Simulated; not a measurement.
C3H6FNO at 11 levels of theory: results, times and hardware

C3H6FNO (SMILES CCOC(=N)F) has 12 atoms, and is taken here as neutral and with spin multiplicity 1. A run at the CCSD(T)/def2-TZVPP level (270 basis functions) took 3.9 min, on 4 threads of an Arm Neoverse V2.

Neighbour distances include: C–F 1.33 Å, C–O 1.31 to 1.44 Å, C–N 1.25 Å, C–C 1.50 Å. Single points, run with an electronic-structure code. Each run used 4 threads of an Arm Neoverse V2.

Method      Basis                       Energy (hartree)  Correlation energy (hartree)  HOMO–LUMO gap (eV)  Dipole (D)  Wall time  Notes
LDA         def2-TZVPP (270 functions)  −345.18853        –                             6.64                –           1.1 s
BLYP-D4     def2-TZVPP (270 functions)  −347.81600        –                             6.69                –           1.8 s
B97M-V      def2-TZVPP (270 functions)  −347.82569        –                             7.54                –           8.0 s
r²SCAN-D4   def2-TZVPP (270 functions)  −347.71504        –                             7.31                1.29        4.0 s      also forces
HSE06-D4    def2-TZVPP (270 functions)  −347.49963        –                             8.52                –           2.6 s
PBE0-D4     def2-TZVPP (270 functions)  −347.51699        –                             9.31                –           2.3 s
r²SCAN0-D4  def2-TZVPP (270 functions)  −347.66886        –                             9.71                –           4.0 s
B2PLYP      def2-TZVPP (270 functions)  −347.63910        –                             –                   –           4.7 s      6 frozen orbitals
MP2         def2-QZVPP (522 functions)  −347.27718        −1.27145                      –                   –           22 s       6 frozen orbitals
RPA@PBE     def2-TZVPP (270 functions)  −347.77854        −1.85799                      –                   –           4.8 s      6 frozen orbitals
CCSD(T)     def2-TZVPP (270 functions)  −347.24916        −1.25904                      –                   –           3.9 min    6 frozen orbitals

At the same numerical settings on the same kind of machine, B2PLYP/def2-TZVPP took about 4.2 times as long as LDA/def2-TZVPP, RPA@PBE/def2-TZVPP about 4.3 times and CCSD(T)/def2-TZVPP about 220 times. No ratio to LDA/def2-TZVPP is drawn for r²SCAN-D4/def2-TZVPP or MP2/def2-QZVPP, since the runs differ in settings.

The CCSD(T)/def2-TZVPP run was launched with:
    dft run in.yaml --threads 4 --pin off --events-out ev --progress --plain --max-ram 10444MiB

Each time is the wall time of a single run on a shared host, where other jobs can slow it. The times of the program are those of a development build of December 2026. Unless noted, its times include a search for a lower state from other starts. Results belong to these settings; their convergence is not shown here.
